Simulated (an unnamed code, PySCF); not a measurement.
# CH3BOS: results and run times by method

CH3BOS (SMILES O=CBS) has 7 atoms, and is taken here as neutral and with spin multiplicity 1. A run at the CCSD(T)/Roos-DZ level (123 basis functions) finished in 2.2 min in PySCF, on 1 thread of an AMD EPYC 9R45 (Zen 5).

Neighbour distances at the start include: B–S 1.78 Å, C–O 1.22 Å, B–C 1.60 Å, S–H 1.36 Å. Geometry optimisation, computed with the unnamed code. Settings: def2-SVP (75 functions), PBE0-D4. Result: energy −537.64074 hartree, dipole 3.01 D.

Another geometry was used too. Neighbour distances include: B–S 1.77 Å, C–O 1.19 Å, B–C 1.60 Å, S–H 1.33 Å. Single point, run with PySCF 2.14.0. Settings: Roos-DZ (123 functions). CCSD(T) (8 frozen orbitals) took 2.2 min on 1 thread of an AMD EPYC 9R45 (Zen 5). Result: energy −537.40525 hartree, correlation energy −0.64043 hartree.

The CCSD(T)/Roos-DZ run was launched with `OMP_NUM_THREADS=1 python job.py`.

Times are wall-clock times, each measured once on a host shared with other jobs, which makes it rough. The unnamed code was a development build of December 2026. The results hold for the settings shown, and need not be converged.
